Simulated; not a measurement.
# CH3BFLiO: results and run times by method

CH3BFLiO (SMILES [Li][O]B(C)F) has 8 atoms, and is taken here as neutral and with spin multiplicity 3, which need not be its ground state. A run at the PBE0/def2-TZVPD level (198 basis functions) finished in 9.6 s, on 2 threads of an Arm Neoverse V1.

Neighbour distances include: B–F 1.37 Å, B–O 1.32 Å, B–C 1.59 Å, Li–O 1.62 Å. Single point, computed with an electronic-structure code. Settings: def2-TZVPD (198 functions); unrestricted. PBE0 took 9.6 s on 2 threads of an Arm Neoverse V1. Result: energy −247.17058 hartree.

Another geometry was used too. Neighbour distances include: B–F 1.37 Å, B–O 1.30 Å, B–C 1.60 Å, Li–O 1.57 Å. Single point, computed with an electronic-structure code. Settings: def2-SVP (80 functions); unrestricted; no search from other starts. r²SCAN-D4 took 2.7 s on 2 threads of an Arm Neoverse V1. Result: energy −247.02871 hartree.

The PBE0/def2-TZVPD run was launched with `dft run input.yaml --threads 2 --pin off --max-ram 4350MiB --events-out events.jsonl --progress --plain --runs-dir runs`.

Times are wall-clock times, each measured once on a host shared with other jobs, which makes it rough. The program was a development build of December 2026, and later builds may differ in speed. Unless noted, its times include a search for a lower state from other starts. The results hold for the settings shown, and need not be converged.
